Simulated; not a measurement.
# Timings for Cr3N3: PBE, B3LYP and more

Cr3N3 has 6 atoms, and is taken here as neutral and with spin multiplicity 2. A run at the B3LYP-D4/def2-TZVP level (228 basis functions) took 11 s, on 4 threads of an Intel Xeon Platinum 8581C (Emerald Rapids), building on an earlier run.

Neighbour distances: Cr–Cr 2.71 Å, Cr–N 1.73 to 2.52 Å, N–N 1.29 Å. Single points, run with an electronic-structure code. Settings: def2-TZVP (228 functions); unrestricted; no search from other starts; started from an earlier run. Hardware for each run: 4 threads of an Intel Xeon Platinum 8581C (Emerald Rapids).

| Method | Energy (hartree) | Dipole (D) | Wall time | Notes |
| --- | --- | --- | --- | --- |
| PBE-D4 | −3296.90428 | 3.39 | 5.0 s | also forces |
| r²SCAN-D4 | −3297.59378 | – | 10 s |  |
| B3LYP-D4 | −3297.77088 | – | 11 s |  |
| PBE0-D4 | −3296.87898 | – | 12 s |  |
| r²SCANh-D4 | −3297.52124 | – | 16 s |  |

No ratio to PBE-D4 is drawn for the higher levels, since the runs differ in settings. ⟨S²⟩ of the unrestricted determinant reaches 6.94, against 0.75 for a pure spin state.

The B3LYP-D4 run was launched with `dft run in.yaml --threads 4 --pin off --events-out ev --progress --plain --max-ram 4787MiB`.

Times are wall-clock times, each measured once on a shared host, where other jobs can slow it. The program was a development build of December 2026, and later builds may differ in speed. Results belong to these settings; their convergence is not shown here.
